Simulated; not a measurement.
# Timings for InSi32C31H: PBEsol and HSE06

The system is a supercell of composition InSi32C31H with a charge of −1 per cell. A run at the HSE06 level (65 atoms, 1×1×1 shifted k mesh) finished in 28 s, on one NVIDIA GB300 GPU and 8 threads of an Arm Neoverse V2. Every run below took under a minute.

Cell: 65 atoms, edges of 8.714 Å, angles of 90°, 10.18 Å³ per atom. Single point with forces, populations and analysis of states, computed with an electronic-structure code. Settings: plane waves to 420 eV with PAW; a 1×1×1 shifted k mesh; spin-polarised; symmetry off. HSE06 took 28 s on one NVIDIA GB300 GPU and 8 threads of an Arm Neoverse V2. Result: largest force 0.319 eV/Å.

At one k point in this cell, the results of HSE06 may be off.

Starting cell: 65 atoms, edges of 8.714 Å, angles of 90°, 10.18 Å³ per atom. Its atoms' positions may differ from those above. Relaxation of the atoms, computed with an electronic-structure code. Further output: populations. Settings: plane waves to 420 eV with PAW; a 1×1×1 shifted k mesh; spin-polarised; symmetry off. PBEsol took 16 s on one NVIDIA GB300 GPU and 8 threads of an Arm Neoverse V2. Result: gap 0.13 eV, net moment 1.00 μB.

Each time is the wall time of a single run on a host shared with other jobs, which makes it rough. Other jobs may have used the GPU too. The program was a development build of December 2026, and later builds may differ in speed. With spin, its times can include a search for a lower state. Gaps lie between the cell's highest filled and lowest empty level on the k mesh. The 1×1×1 mesh is coarse, and a denser one would cost more. Results belong to these settings; their convergence is not shown here.
